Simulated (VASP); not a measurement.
# LuF2: results and run times by method

The system is a slab of composition LuF2. A run at the r²SCAN level (3 atoms, 12×12×1 k mesh) needed 57 min in VASP, with 1 MPI rank on an Intel Xeon.

Cell: 3 atoms, edges of 3.314, 3.314 and 32.000 Å, angles of 90°, 90° and 120°. Single points with forces, stress, populations and fields on a grid, run with VASP 6.6.1. Settings: a 12×12×1 k mesh; spin-polarised.

| Method | Basis | Gap (eV) | Largest force (eV/Å) | Net moment (μB) | Wall time | Hardware |
| --- | --- | --- | --- | --- | --- | --- |
| PBE-D3(BJ) | PAW (F, Lu), 520 eV | 0.31 | 0.062 | 1.00 | 13 min | 1 MPI rank, AMD EPYC (Zen 4) |
| r²SCAN | PAW (F, Lu), 580 eV | 0.97 | 0.187 | 1.00 | 57 min | 1 MPI rank, Intel Xeon |

No cost ratio is given, since the runs differ in hardware and settings. The time of r²SCAN includes a first step with PBE, which took 19 min.

Each step of the r²SCAN run was launched with `mpirun -np 1 vasp_std > vasp.out`.

Each time is the wall time of a single run on a shared host, where other jobs can slow it. Gaps lie between the cell's highest filled and lowest empty level on the k mesh. Results belong to these settings; their convergence is not shown here.
